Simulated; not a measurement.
# Ge16S16 at 2 levels of theory: results, times and hardware

The system is a slab of composition Ge16S16. A relaxation of the atoms at the r²SCAN level (32 atoms, 6×3×1 k mesh) took 8.9 min, on 4 threads of an AMD EPYC 9R45 (Zen 5).

Starting cell: 32 atoms, edges of 4.154, 10.342 and 28.834 Å, angles of 90°. Relaxation of the atoms, run with an electronic-structure code. Settings: plane waves to 420 eV with PAW (an earlier set); a 6×4×1 k mesh; no spin polarisation. PBEsol took 11 min on 4 threads of an Intel Xeon at 2.6 GHz (Ice Lake). Result: gap 0.93 eV.

Another structure of this composition, at the start: 32 atoms, edges of 4.547, 10.832 and 27.564 Å, angles of 90°. Relaxation of the atoms, run with an electronic-structure code. Further output: fields on a grid. Settings: plane waves to 500 eV with PAW; a 6×3×1 k mesh; no spin polarisation. r²SCAN took 8.9 min on 4 threads of an AMD EPYC 9R45 (Zen 5). Result: gap 0.91 eV.

The r²SCAN run was launched with `dft run input.yaml --threads 4 --pin off --max-ram 10240MiB --backend cpu --events-out ev --progress --plain --runs-dir out`.

Each time is the wall time of a single run on a host shared with other jobs, which makes it rough. The program was a development build of December 2026, and later builds may differ in speed. Gaps lie between the cell's highest filled and lowest empty level on the k mesh. Results belong to these settings; their convergence is not shown here.
